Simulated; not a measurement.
# Al16CHO23 at 4 levels of theory: results, times and hardware

The system is a supercell of composition Al16CHO23 with a charge of +1 per cell. A run at the HSE06 level (41 atoms, 1×1×1 shifted k mesh) finished in 18 s, on 8 threads of an Arm Neoverse V2, building on an earlier run.

Cell: 41 atoms, edges of 5.181, 10.361 and 10.361 Å, angles of 55.3°, 8.54 Å³ per atom. Single points with forces, run with an electronic-structure code. Settings: a 1×1×1 shifted k mesh; no spin polarisation. Hardware for each run: 8 threads of an Arm Neoverse V2.
- LDA (plane waves to 420 eV with PAW (an earlier set)): 2.0 s; gap 3.19 eV, largest force 0.446 eV/Å
- PBE (plane waves to 550 eV with PAW (an earlier set)): 2.6 s; gap 3.29 eV, largest force 0.019 eV/Å
- r²SCAN (plane waves to 500 eV with PAW (an earlier set)): 3.8 s; gap 3.80 eV, largest force 0.407 eV/Å
- HSE06 (plane waves to 420 eV with PAW (an earlier set); started from an earlier run; also populations and analysis of states): 18 s; gap 4.95 eV, largest force 0.424 eV/Å

No ratio to PBE is drawn for r²SCAN or HSE06, since the runs differ in settings. The gap is 1.76 eV wider with HSE06 than with LDA.

The HSE06 run was launched with `dft run input.yaml --threads 8 --pin off --max-ram 19783MiB --backend cpu --events-out ev --progress --plain --runs-dir out`.

Times are wall-clock times, each measured once on a host shared with other jobs, which makes it rough. The program was a development build of December 2026, and later builds may differ in speed. Gaps lie between the cell's highest filled and lowest empty level on the k mesh. The 1×1×1 mesh is coarse, and a denser one would cost more. Results belong to these settings; their convergence is not shown here.
